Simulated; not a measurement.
# H3S2O: results and run times by method

H3S2O has 6 atoms, and is taken here with a charge of +1 and with spin multiplicity 1. A run at the CCSD(T)/def2-TZVPP level (157 basis functions) finished in 18 s, on 2 threads of an Arm Neoverse V2.

Neighbour distances: S–S 2.11 Å, S–O 1.60 Å, S–H 1.36 Å, O–H 0.97 Å. Single points, computed with an electronic-structure code. Settings: def2-TZVPP (157 functions). Hardware for each run: 2 threads of an Arm Neoverse V2.

| Method | Energy (hartree) | Correlation energy (hartree) | HOMO–LUMO gap (eV) | Wall time | Notes |
| --- | --- | --- | --- | --- | --- |
| PBE-D4 | −872.73459 | – | – | 1.1 s |  |
| r²SCAN-D4 | −873.05343 | – | – | 3.0 s |  |
| B3LYP-D4 | −873.18516 | – | – | 2.0 s |  |
| PBE0-D4 | −872.78965 | – | 5.62 | 1.7 s |  |
| ωB97M-V | −873.07229 | – | – | 6.0 s |  |
| CCSD(T) | −872.06662 | −0.65456 | – | 18 s | 11 frozen orbitals |

At the same numerical settings on the same kind of machine, r²SCAN-D4 took about 2.6 times as long as PBE-D4, ωB97M-V about 5.2 times and CCSD(T) about 15 times.

The CCSD(T) run was launched with `dft run in.yaml --threads 2 --pin off --events-out ev --progress --plain --max-ram 4352MiB`.

Each time is the wall time of a single run on a host shared with other jobs, which makes it rough. The times of the program are those of a development build of December 2026. Unless noted, its times include a search for a lower state from other starts. Results belong to these settings; their convergence is not shown here.
